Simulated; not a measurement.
Mg5S4 at 8 levels of theory: results, times and hardware

Mg5S4 has 9 atoms, and is taken here as neutral and with spin multiplicity 1. A run at the CCSD(T)/def2-SVP level (162 basis functions) needed 1.7 min, on 4 threads of an Arm Neoverse V2, building on an earlier run.

Neighbour distances: Mg–S 2.42 to 2.72 Å, Mg–Mg 2.87 to 3.14 Å. Single points, computed with an electronic-structure code. Settings: no search from other starts; started from an earlier run. Each one ran with 4 threads of an Arm Neoverse V2.

Method     Basis                      Energy (hartree)  Correlation energy (hartree)  HOMO–LUMO gap (eV)  Dipole (D)  Wall time  Notes
LDA        def2-TZVP (308 functions)  −2583.50560       –                             1.55                –           4.0 s
PBE-D4     def2-TZVP (308 functions)  −2592.38769       –                             1.60                1.96        8.0 s      also forces
r²SCAN-D4  def2-TZVP (308 functions)  −2593.44904       –                             1.84                –           18 s
B3LYP-D4   def2-TZVP (308 functions)  −2593.84823       –                             2.54                –           16 s
PBE0-D4    def2-TZVP (308 functions)  −2592.61123       –                             2.84                –           19 s
PBE-QIDH   def2-TZVP (308 functions)  −2592.08201       –                             –                   –           22 s       25 frozen orbitals
MP2        def2-TZVP (308 functions)  −2590.33510       −1.66753                      –                   –           14 s       25 frozen orbitals
CCSD(T)    def2-SVP (162 functions)   −2588.54678       −0.76895                      –                   –           1.7 min    25 frozen orbitals

No ratio to PBE-D4/def2-TZVP is drawn for the higher levels, since the runs differ in settings.

The CCSD(T)/def2-SVP run was launched with:
    dft run in.yaml --threads 4 --pin off --events-out ev --progress --plain --max-ram 4787MiB

Times are wall-clock times, each measured once on a host shared with other jobs, which makes it rough. The program was a development build of December 2026, and later builds may differ in speed. Results belong to these settings; their convergence is not shown here.
